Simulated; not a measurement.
# How long does HSE06 take for CsS3?

The system is a periodic cell of composition CsS3. A run at the HSE06 level (16 atoms, 4×2×2 k mesh) needed 3.2 min, on one NVIDIA H100 GPU and 2 threads of an AMD EPYC 7R13 (Zen 3). Every run below took under five minutes.

Cell: 16 atoms, space group P-1, edges of 4.743, 9.332 and 11.634 Å, angles of 85.1°, 84.6° and 89.6°, 31.92 Å³ per atom. Single points with forces, stress and bands on a path, computed with an electronic-structure code. Settings: no spin polarisation. Each one ran with one NVIDIA H100 GPU and 2 threads of an AMD EPYC 7R13 (Zen 3).

| Method | Basis | k mesh | Gap (eV) | Pressure (GPa) | Largest force (eV/Å) | Wall time | Notes |
| --- | --- | --- | --- | --- | --- | --- | --- |
| PBE | PAW, 420 eV | 6×4×2 | 1.65 | 1.1 | 0.227 | 36 s |  |
| r²SCAN | PAW, 500 eV | 6×4×2 | 1.87 | 0.0 | 0.001 | 42 s | also fields on a grid |
| HSE06 | PAW, 420 eV | 4×2×2 | 2.59 | 0.0 | 0.325 | 3.2 min |  |
| PBE0 | PAW, 420 eV | 4×2×2 | 3.32 | −0.1 | 0.354 | 3.2 min | also fields on a grid |

No ratio to PBE is drawn for r²SCAN, HSE06 or PBE0, since the runs differ in settings.

Starting cell: 16 atoms, space group P-1, edges of 4.940, 9.655 and 11.626 Å, angles of 85.3°, 84.4° and 89.6°, 34.38 Å³ per atom. Relaxation of cell and atoms, computed with an electronic-structure code. Further output: fields on a grid. Settings: plane waves to 500 eV with PAW; a 6×4×2 k mesh; no spin polarisation. r²SCAN took 2.2 min on one NVIDIA H100 GPU and 2 threads of an AMD EPYC 7R13 (Zen 3). Result: relaxed volume 31.92 Å³/atom, gap 1.87 eV.

Each time is the wall time of a single run on a host shared with other jobs, which makes it rough. Other jobs may have used the GPU too. The times of the program are those of a development build of December 2026. Gaps are read on the k mesh, which can miss the band edges. Results belong to these settings; their convergence is not shown here.
